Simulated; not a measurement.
# C4H8B2: results and run times by method

C4H8B2 (SMILES BCBCC#C) has 14 atoms, and is taken here as neutral and with spin multiplicity 1. A geometry optimisation at the PBE0-D4/STO-3G level (38 basis functions) took 35 s, on 1 thread of an Intel Xeon 6975P-C (Granite Rapids). Every run below took under five minutes.

Neighbour distances at the start: C–C 1.19 to 1.52 Å, B–C 1.50 to 1.61 Å, C–H 1.06 to 1.16 Å, B–H 1.16 to 1.17 Å. Geometry optimisations, run with an electronic-structure code.
- PBE (def2-SVP, 124 functions): 61 s on 2 threads of an Intel Xeon Platinum 8259CL (Cascade Lake); energy −206.39156 hartree, dipole 2.64 D
- PBE0-D4 (STO-3G, 38 functions; no search from other starts): 35 s on 1 thread of an Intel Xeon 6975P-C (Granite Rapids); energy −204.10415 hartree, dipole 2.98 D

No cost ratio is given, since the runs differ in hardware and settings.

The PBE0-D4/STO-3G run was launched with `dft run input.yaml --threads 1 --pin off --max-ram 2048MiB --backend cpu --events-out ev --progress --plain --runs-dir out`.

Times are wall-clock times, each measured once on a shared host, where other jobs can slow it. The times of the program are those of a development build of December 2026. Unless noted, its times include a search for a lower state from other starts. Results belong to these settings; their convergence is not shown here.
